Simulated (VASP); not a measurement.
Timings for Rb2LuAgCl6: LDA and r²SCAN

The system is a crystal of composition Rb2LuAgCl6. A run at the r²SCAN level (10 atoms, 4×4×4 k mesh) took 23 min in VASP, with 1 MPI rank on an AMD EPYC 7R13 (Zen 3).

Cell: 10 atoms, space group Fm-3m, edges of 7.542 Å, angles of 60°, 30.33 Å³ per atom. Single points with forces, stress and fields on a grid, run with VASP 6.6.1. Settings: a 4×4×4 k mesh; no spin polarisation.

Method  Basis                            Gap (eV)  Pressure (GPa)  Largest force (eV/Å)  Wall time  Hardware
LDA     PAW (Ag, Cl, Lu, Rb_sv), 520 eV  3.14      −3.4            0.055                 12 min     1 MPI rank, AMD EPYC 9R45 (Zen 5)
r²SCAN  PAW (Ag, Cl, Lu, Rb_sv), 660 eV  4.08      −0.8            0.090                 23 min     1 MPI rank, AMD EPYC 7R13 (Zen 3)

No cost ratio is given, since the runs differ in hardware and settings. The time of r²SCAN includes a first step with PBE, which took 5.5 min. A busy host probably lengthened the run of r²SCAN.

Each step of the r²SCAN run was launched with:
    mpirun -np 1 vasp_std > vasp.out

Each time is the wall time of a single run on a host shared with other jobs, which makes it rough. Gaps are read on the k mesh, which can miss the band edges. Results belong to these settings; their convergence is not shown here.
